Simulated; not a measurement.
C3H5Sn at 2 levels of theory: results, times and hardware

C3H5Sn (SMILES C#[C][SnH-][CH3]) has 9 atoms, and is taken here with a charge of −1 and with spin multiplicity 1. A run at the r²SCAN-D4/def2-SVPD level (132 basis functions) needed 1.6 s, on 2 threads of an Intel Xeon Platinum 8375C (Ice Lake).

Neighbour distances: Sn–C 2.19 to 2.29 Å, C–C 1.21 Å, Sn–H 1.86 Å, C–H 1.06 to 1.09 Å. Single points, computed with an electronic-structure code. Each one ran with 2 threads of an Intel Xeon Platinum 8375C (Ice Lake).

Method     Basis                      Energy (hartree)  Wall time  Notes
r²SCAN-D4  def2-SVPD (132 functions)  −331.49618        1.6 s      no search from other starts; core potential
HF         STO-3G (47 functions)      −6078.20470       0.42 s

No ratio is drawn from the two times, since the runs differ in settings.

The r²SCAN-D4/def2-SVPD run was launched with:
    dft run input.yaml --threads 2 --pin off --max-ram 4350MiB --events-out events.jsonl --progress --plain --runs-dir runs

Each time is the wall time of a single run on a shared host, where other jobs can slow it. The times of the program are those of a development build of December 2026. Unless noted, its times include a search for a lower state from other starts. Results belong to these settings; their convergence is not shown here.
